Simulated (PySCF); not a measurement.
# C2H8OSi3: results and run times by method

C2H8OSi3 (SMILES [SiH3]C#C[SiH2]O[SiH3]) has 14 atoms, and is taken here as neutral and with spin multiplicity 1. An NMR calculation at the PBE0/pcSseg-1 level (163 basis functions) needed 41 s in PySCF, on 1 thread of an Intel Xeon at 2.5 GHz.

Neighbour distances: Si–O 1.65 to 1.66 Å, Si–C 1.84 Å, C–C 1.22 Å, Si–H 1.49 Å. TDDFT calculation with polarisability, computed with PySCF 2.14.0 (with in-house routines). Settings: def2-SVPD (199 functions); density fitting; continuum solvent, dichloromethane. CAM-B3LYP (6 singlets) took 64 s on 1 thread of an Intel Xeon at 2.5 GHz. Result: lowest singlet excitation 5.43 eV, HOMO–LUMO gap 9.55 eV.

The geometry is the same as above. NMR calculation, computed with PySCF 2.14.0 (with in-house routines). Settings: pcSseg-1 (163 functions); density fitting; continuum solvent, dimethylsulfoxide. PBE0 took 41 s on 1 thread of an Intel Xeon at 2.5 GHz. Result: mean C shielding 67.4 ppm, mean H shielding 26.53 ppm, HOMO–LUMO gap 7.20 eV.

Times are wall-clock times, each measured once on a shared host, where other jobs can slow it. The results hold for the settings shown, and need not be converged.
